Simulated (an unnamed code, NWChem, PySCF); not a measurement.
# How long does CCSD(T) take for C4H9?

C4H9 has 13 atoms, and is taken here with a charge of +1 and with spin multiplicity 1. A run at the CCSD(T)/def2-TZVP level (178 basis functions) took 4.0 min in PySCF, on 2 threads of an Intel Xeon 6975P-C (Granite Rapids).

Neighbour distances: C–C 1.45 Å, C–H 1.09 to 1.11 Å. Single points, run with PySCF 2.14.0. Settings: density fitting. Each run used 2 threads of an Intel Xeon 6975P-C (Granite Rapids).

| Method | Basis | Energy (hartree) | Correlation energy (hartree) | HOMO–LUMO gap (eV) | Wall time | Notes |
| --- | --- | --- | --- | --- | --- | --- |
| PBE-D4 | def2-TZVPP (250 functions) | −157.38358 | – | 5.20 | 20 s |  |
| SVWN5 | def2-TZVPP (250 functions) | −156.09558 | – | 5.13 | 11 s |  |
| r²SCAN-D4 | def2-TZVPP (250 functions) | −157.50643 | – | 5.81 | 38 s |  |
| B3LYP-D4 | def2-TZVPP (250 functions) | −157.62658 | – | 7.30 | 15 s |  |
| PBE0-D4 | def2-TZVPP (250 functions) | −157.41147 | – | 7.74 | 15 s |  |
| ωB97M-V | def2-TZVPP (250 functions) | −157.50557 | – | 12.33 | 81 s |  |
| B2PLYP | def2-TZVPP (250 functions) | −157.44672 | – | – | 14 s | 4 frozen orbitals |
| MP2 | def2-TZVPP (250 functions) | −157.16523 | −0.66128 | – | 1.8 s | 4 frozen orbitals |
| CCSD(T) | def2-TZVP (178 functions) | −157.22058 | −0.71984 | – | 4.0 min | 4 frozen orbitals |

With matching settings and hardware, r²SCAN-D4/def2-TZVPP took about 1.9 times as long as PBE-D4/def2-TZVPP, PBE0-D4/def2-TZVPP about 0.72 times and B2PLYP/def2-TZVPP about 0.66 times. A ratio under one can come from fewer iterations or a quieter host. No ratio to PBE-D4/def2-TZVPP is drawn for ωB97M-V/def2-TZVPP, MP2/def2-TZVPP or CCSD(T)/def2-TZVP, because of different settings, a very short run or possibly different loads on the hosts.

Neighbour distances: C–C 1.45 Å, C–H 1.09 to 1.11 Å. Single points, computed with the unnamed code. Settings: def2-SVP (101 functions). Hardware for each run: 1 thread of an Arm Neoverse V2.

| Method | Energy (hartree) | Correlation energy (hartree) | HOMO–LUMO gap (eV) | Notes |
| --- | --- | --- | --- | --- |
| PBE | −157.20161 | – | 5.21 |  |
| r²SCAN | −157.32664 | – | 5.81 |  |
| HF | −156.33081 | – | 15.78 |  |
| ωB97M-V | −157.32249 | – | 12.32 |  |
| MP2 | −156.87468 | −0.54387 | – | 4 frozen orbitals |
| CCSD(T) | −156.95138 | −0.62056 | – | 4 frozen orbitals |

MP2 gives 88 % of the correlation energy of CCSD(T).

The geometry is the same as just above. Single points, run with NWChem 7.3.0.

| Method | Basis | Energy (hartree) | Correlation energy (hartree) | HOMO–LUMO gap (eV) | Hardware | Notes |
| --- | --- | --- | --- | --- | --- | --- |
| PBE | STO-3G (29 functions) | −155.46877 | – | – | 1 thread, AMD EPYC 9R45 (Zen 5) | also forces |
| TPSS | STO-3G (29 functions) | −155.75230 | – | – | 1 thread, AMD EPYC 9R45 (Zen 5) | also forces |
| HF | def2-SVP (101 functions) | −156.33081 | – | 15.78 | 1 thread, Intel Xeon Platinum 8488C (Sapphire Rapids) | also forces |
| PBE0 | def2-SVP (101 functions) | −157.23482 | – | – | 1 thread, Intel Xeon Platinum 8488C (Sapphire Rapids) | also forces |
| CCSD(T) | 3-21G (54 functions) | −155.97859 | −0.40773 | – | 1 thread, Intel Xeon Platinum 8488C (Sapphire Rapids) | 4 frozen orbitals |

The CCSD(T)/def2-TZVP run was launched with `python input.py`.

Times are wall-clock times, each measured once on a shared host, where other jobs can slow it. The results hold for the settings shown, and need not be converged.
